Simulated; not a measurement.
# What PBE and B3LYP cost for C8H16O2

C8H16O2 (SMILES CCCCC(=O)OCCC) has 26 atoms, and is taken here as neutral and with spin multiplicity 3, which need not be its ground state. A run at the B3LYP-D4/def2-TZVP level (406 basis functions) needed 49 s, on 4 threads of an Arm Neoverse V1. Every run below took under a minute.

Neighbour distances: C–O 1.21 to 1.45 Å, C–C 1.51 to 1.53 Å, C–H 1.09 to 1.10 Å. Single point with forces, computed with an electronic-structure code. Settings: def2-TZVP (406 functions); unrestricted. B3LYP-D4 took 49 s on 4 threads of an Arm Neoverse V1. Result: energy −464.98344 hartree, dipole 0.82 D.

Another geometry was used too. Neighbour distances: C–O 1.20 to 1.43 Å, C–C 1.51 to 1.52 Å, C–H 1.09 to 1.10 Å. Single point with forces, computed with an electronic-structure code. Settings: def2-mTZVPP (280 functions); unrestricted. PBE took 13 s on one NVIDIA H100 GPU and 4 threads of an AMD EPYC 7R13 (Zen 3). Result: energy −464.31316 hartree, dipole 0.98 D.

The B3LYP-D4/def2-TZVP run was launched with `dft run input.yaml --threads 4 --pin off --max-ram 11264MiB --backend cpu --events-out ev --progress --plain --runs-dir out`.

Each time is the wall time of a single run on a host shared with other jobs, which makes it rough. Other jobs may have used the GPU too. The program was a development build of December 2026, and later builds may differ in speed. Unless noted, its times include a search for a lower state from other starts. The results hold for the settings shown, and need not be converged.
